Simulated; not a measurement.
# CGaOP: results and run times by method

CGaOP (SMILES P#C[O][Ga]) has 4 atoms, and is taken here as neutral and with spin multiplicity 1. A run at the CCSD(T)/def2-TZVPP level (152 basis functions) took 55 s, on 1 thread of an Arm Neoverse V1.

Neighbour distances: Ga–O 1.92 Å, C–P 1.57 Å, C–O 1.26 Å. Single points, computed with an electronic-structure code. Each one ran with 1 thread of an Arm Neoverse V1.
- PBE0 (def2-TZVPD, 174 functions; also forces): 7.8 s; energy −2379.07325 hartree, HOMO–LUMO gap 4.00 eV, dipole 5.45 D
- CCSD(T) (def2-TZVPP, 152 functions; 16 frozen orbitals): 55 s; energy −2377.52112 hartree, correlation energy −0.75993 hartree

No ratio is drawn from the two times, since the runs differ in settings.

Another geometry was used too. Neighbour distances: Ga–O 1.80 Å, C–P 1.56 Å, C–O 1.27 Å. Single point, computed with an electronic-structure code. Settings: def2-SVP (78 functions); no search from other starts. r²SCAN-D4 took 2.1 s on 1 thread of an Arm Neoverse V1. Result: energy −2378.99539 hartree.

The CCSD(T)/def2-TZVPP run was launched with `dft run input.yaml --threads 1 --pin off --max-ram 2610MiB --events-out events.jsonl --progress --plain --runs-dir runs`.

Times are wall-clock times, each measured once on a host shared with other jobs, which makes it rough. The program was a development build of December 2026, and later builds may differ in speed. Unless noted, its times include a search for a lower state from other starts. Results belong to these settings; their convergence is not shown here.
